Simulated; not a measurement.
# What LDA and CCSD(T) cost for CH3ClF2SSi

CH3ClF2SSi (SMILES CS[Si](F)(F)Cl) has 9 atoms, and is taken here as neutral and with spin multiplicity 1. A run at the CCSD(T)/def2-TZVPP level (261 basis functions) needed 4.4 min, on 4 threads of an Arm Neoverse V1. Every run below took under five minutes.

Neighbour distances include: Si–Cl 2.02 Å, Si–S 2.08 Å, Si–F 1.58 Å, C–S 1.82 Å. Single points, computed with an electronic-structure code. Each one ran with 4 threads of an Arm Neoverse V1.

| Method | Basis | Energy (hartree) | Correlation energy (hartree) | HOMO–LUMO gap (eV) | Dipole (D) | Wall time | Notes |
| --- | --- | --- | --- | --- | --- | --- | --- |
| LDA | def2-TZVPP (261 functions) | −1382.20469 | – | 5.24 | – | 1.6 s |  |
| revPBE-D4 | def2-TZVPP (261 functions) | −1387.57080 | – | 5.39 | – | 2.5 s |  |
| B97M-V | def2-TZVPP (261 functions) | −1387.49059 | – | 5.98 | – | 13 s |  |
| r²SCAN-D4 | def2-TZVPP (261 functions) | −1387.67112 | – | 5.94 | 2.10 | 6.5 s | also forces |
| HSE06-D4 | def2-TZVPP (261 functions) | −1387.17901 | – | 6.79 | – | 4.7 s |  |
| LC-ωPBE | def2-TZVPP (261 functions) | −1387.38860 | – | 12.65 | – | 3.0 s |  |
| PBE0-D4 | def2-TZVPP (261 functions) | −1387.21126 | – | 7.58 | – | 4.1 s |  |
| B2PLYP | def2-TZVPP (261 functions) | −1387.33847 | – | – | – | 7.0 s | 18 frozen orbitals |
| MP2 | def2-QZVPP (471 functions) | −1386.12833 | −1.25250 | – | – | 24 s | 18 frozen orbitals |
| RPA@PBE | def2-TZVPP (261 functions) | −1386.56572 | −1.81165 | – | – | 6.0 s | 18 frozen orbitals |
| CCSD(T) | def2-TZVPP (261 functions) | −1386.06506 | −1.23420 | – | – | 4.4 min | 18 frozen orbitals |

With matching settings and hardware, B2PLYP/def2-TZVPP took about 4.5 times as long as LDA/def2-TZVPP, RPA@PBE/def2-TZVPP about 3.9 times and CCSD(T)/def2-TZVPP about 170 times. No ratio to LDA/def2-TZVPP is drawn for r²SCAN-D4/def2-TZVPP or MP2/def2-QZVPP, since the runs differ in settings.

The CCSD(T)/def2-TZVPP run was launched with `dft run in.yaml --threads 4 --pin off --events-out ev --progress --plain --max-ram 10444MiB`.

Each time is the wall time of a single run on a host shared with other jobs, which makes it rough. The times of the program are those of a development build of December 2026. Unless noted, its times include a search for a lower state from other starts. Results belong to these settings; their convergence is not shown here.
